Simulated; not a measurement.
# How long does r²SCAN take for CHAlClSi?

CHAlClSi (SMILES [SiH]#[C][Al][Cl]) has 5 atoms, and is taken here as neutral and with spin multiplicity 2. A run at the r²SCAN-D4/def2-SVP level (73 basis functions) needed 9.3 s, on 1 thread of an Arm Neoverse N1.

Neighbour distances: Al–Cl 2.07 Å, Si–C 1.72 Å, Al–C 1.97 Å, Si–H 1.46 Å. Single points, computed with an electronic-structure code. Settings: unrestricted. Each run used 1 thread of an Arm Neoverse N1.
- r²SCAN-D4 (def2-SVP, 73 functions; no search from other starts): 9.3 s; energy −1030.27914 hartree
- HF (STO-3G, 33 functions): 1.1 s; energy −1017.03534 hartree

No ratio is drawn from the two times, since the runs differ in settings. ⟨S²⟩ of the unrestricted determinant reaches 2.00, against 0.75 for a pure spin state.

The r²SCAN-D4/def2-SVP run was launched with `dft run input.yaml --threads 1 --pin off --max-ram 2610MiB --events-out events.jsonl --progress --plain --runs-dir runs`.

Times are wall-clock times, each measured once on a shared host, where other jobs can slow it. The times of the program are those of a development build of December 2026. Unless noted, its times include a search for a lower state from other starts. The results hold for the settings shown, and need not be converged.
